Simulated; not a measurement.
Timings for C5H5ClN2O: r²SCAN, CCSD(T) and more

C5H5ClN2O (SMILES CC(=O)n1cncc1Cl) has 14 atoms, and is taken here as neutral and with spin multiplicity 1. A run at the CCSD(T)/def2-SVP level (155 basis functions) took 71 s, on 4 threads of an Arm Neoverse V1.

Neighbour distances include: C–Cl 1.72 Å, C–O 1.21 Å, C–N 1.30 to 1.43 Å, C–C 1.37 to 1.51 Å. Single points, run with an electronic-structure code. Each one ran with 4 threads of an Arm Neoverse V1.

Method   Basis                       Energy (hartree)  Correlation energy (hartree)  Wall time  Notes
MP2      def2-TZVPP (360 functions)  −837.26111        −1.60994                      20 s       13 frozen orbitals
CCSD(T)  def2-SVP (155 functions)    −836.45608        −1.38993                      71 s       13 frozen orbitals

No ratio is drawn from the two times, since the runs differ in settings.

Another geometry was used too. Neighbour distances include: C–Cl 1.70 Å, C–O 1.20 Å, C–N 1.29 to 1.41 Å, C–C 1.36 to 1.50 Å. Single point, computed with an electronic-structure code. Settings: def2-SVP (155 functions); no search from other starts. r²SCAN-D4 took 2.8 s on 4 threads of an Arm Neoverse V1. Result: energy −837.80405 hartree.

The CCSD(T)/def2-SVP run was launched with:
    dft run input.yaml --threads 4 --pin off --max-ram 7830MiB --events-out events.jsonl --progress --plain --runs-dir runs

Times are wall-clock times, each measured once on a shared host, where other jobs can slow it. The times of the program are those of a development build of December 2026. Unless noted, its times include a search for a lower state from other starts. Results belong to these settings; their convergence is not shown here.
